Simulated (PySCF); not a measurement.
# C4F8 at 2 levels of theory: results, times and hardware

C4F8 (SMILES FC(F)=C(F)C(F)(F)C(F)(F)F) has 12 atoms, and is taken here as neutral and with spin multiplicity 1. An NMR calculation at the PBE0/pcSseg-1 level (204 basis functions) needed 29 s in PySCF, on 2 threads of an Intel Xeon Platinum 8488C (Sapphire Rapids). Every run below took under five minutes.

Neighbour distances: C–F 1.30 to 1.34 Å, C–C 1.34 to 1.55 Å. NMR calculations, run with PySCF 2.14.0 (with in-house routines). Settings: density fitting. Each run used 2 threads of an Intel Xeon Platinum 8488C (Sapphire Rapids).
- KT3 (pcSseg-2, 432 functions): 80 s; mean C shielding 49.7 ppm, HOMO–LUMO gap 5.33 eV
- PBE0 (pcSseg-1, 204 functions; also field gradients and fields on a grid): 29 s; mean C shielding 52.3 ppm, HOMO–LUMO gap 7.63 eV

No cost ratio is given, since the runs differ in settings.

Each time is the wall time of a single run on a shared host, where other jobs can slow it. Results belong to these settings; their convergence is not shown here.
